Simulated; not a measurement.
# Timings for BSiH6Cl: r²SCAN and B3LYP

BSiH6Cl has 9 atoms, and is taken here as neutral and with spin multiplicity 1. A geometry optimisation at the B3LYP-D4/def2-SVP level (80 basis functions) needed 47 s, on 1 thread of an Arm Neoverse V2. Every run below took under a minute.

Neighbour distances at the start: B–Cl 1.82 Å, Si–H 1.48 to 1.49 Å, B–H 1.20 Å. No bond of normal length joins BH2Cl and SiH4, which come within 1.84 Å. Geometry optimisation, computed with an electronic-structure code. Settings: def2-SVP (80 functions). B3LYP-D4 took 47 s on 1 thread of an Arm Neoverse V2. Result: energy −777.93849 hartree, dipole 0.59 D.

Neighbour distances at the start: B–Cl 1.77 Å, Si–H 1.48 to 1.49 Å, B–H 1.20 to 1.21 Å. No bond of normal length joins BH2Cl and SiH4, which come within 1.78 Å. Geometry optimisation, run with an electronic-structure code. Settings: def2-SVP (80 functions). r²SCAN took 29 s on 2 threads of an Arm Neoverse V1. Result: energy −777.80304 hartree, dipole 1.55 D.

The B3LYP-D4 run was launched with `dft run input.yaml --threads 1 --pin off --max-ram 2048MiB --backend cpu --events-out ev --progress --plain --runs-dir out`.

Each time is the wall time of a single run on a shared host, where other jobs can slow it. The program was a development build of December 2026, and later builds may differ in speed. Unless noted, its times include a search for a lower state from other starts. Results belong to these settings; their convergence is not shown here.
